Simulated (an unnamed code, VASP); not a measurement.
# How long does r²SCAN take for CsBBr4?

The system is a crystal of composition CsBBr4. A relaxation of cell and atoms at the r²SCAN+rVV10 level (6 atoms, 6×6×4 k mesh) took 59 min in VASP, with 1 MPI rank on an AMD EPYC (Zen 5).

Starting cell: 6 atoms, space group P4/mmm, edges of 4.517, 4.517 and 8.828 Å, angles of 90°, 30.02 Å³ per atom. Relaxation of cell and atoms, computed with VASP 6.6.1. Settings: plane waves to 550 eV with PAW (B, Br, Cs_sv); a 6×6×4 k mesh; no spin polarisation. r²SCAN+rVV10 took 59 min with 1 MPI rank on an AMD EPYC (Zen 5). Result: relaxed volume 31.79 Å³/atom, no gap.

The time of r²SCAN+rVV10 includes a first relaxation with PBE, which took 7.5 min.

Starting cell: 6 atoms, space group P4/mmm, edges of 5.289, 5.289 and 7.611 Å, angles of 90°, 35.48 Å³ per atom. Relaxation of cell and atoms, run with the unnamed code. Settings: plane waves to 420 eV with PAW; a 4×4×4 k mesh; no spin polarisation; PBEsol. Result: relaxed volume 30.02 Å³/atom, no gap.

Each step of the r²SCAN+rVV10 run was launched with `mpirun -np 1 vasp_std > vasp.out`.

Each time is the wall time of a single run on a host shared with other jobs, which makes it rough. The results hold for the settings shown, and need not be converged.
